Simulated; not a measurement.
# What HF and r²SCAN cost for Si2TeClF

Si2TeClF (SMILES F[Si](Cl)=[Te]=[Si]) has 5 atoms, and is taken here as neutral and with spin multiplicity 1. A run at the r²SCAN-D4/def2-SVP level (94 basis functions) needed 3.6 s, on 1 thread of an AMD EPYC 7R43 (Zen 3). Every run below took under ten seconds.

Neighbour distances: Si–Te 2.38 to 2.68 Å, Si–Cl 2.10 Å, Si–F 1.65 Å. Single points, computed with an electronic-structure code. Each run used 1 thread of an AMD EPYC 7R43 (Zen 3).

| Method | Basis | Energy (hartree) | HOMO–LUMO gap (eV) | Wall time | Notes |
| --- | --- | --- | --- | --- | --- |
| r²SCAN-D4 | def2-SVP (94 functions) | −1406.68514 | 1.56 | 3.6 s | no search from other starts; core potential |
| HF | STO-3G (59 functions) | −7670.99207 | – | 1.5 s |  |

No cost ratio is given, since the runs differ in settings.

The r²SCAN-D4/def2-SVP run was launched with `dft run input.yaml --threads 1 --pin off --max-ram 2610MiB --events-out events.jsonl --progress --plain --runs-dir runs`.

Times are wall-clock times, each measured once on a shared host, where other jobs can slow it. The times of the program are those of a development build of December 2026. Unless noted, its times include a search for a lower state from other starts. Results belong to these settings; their convergence is not shown here.
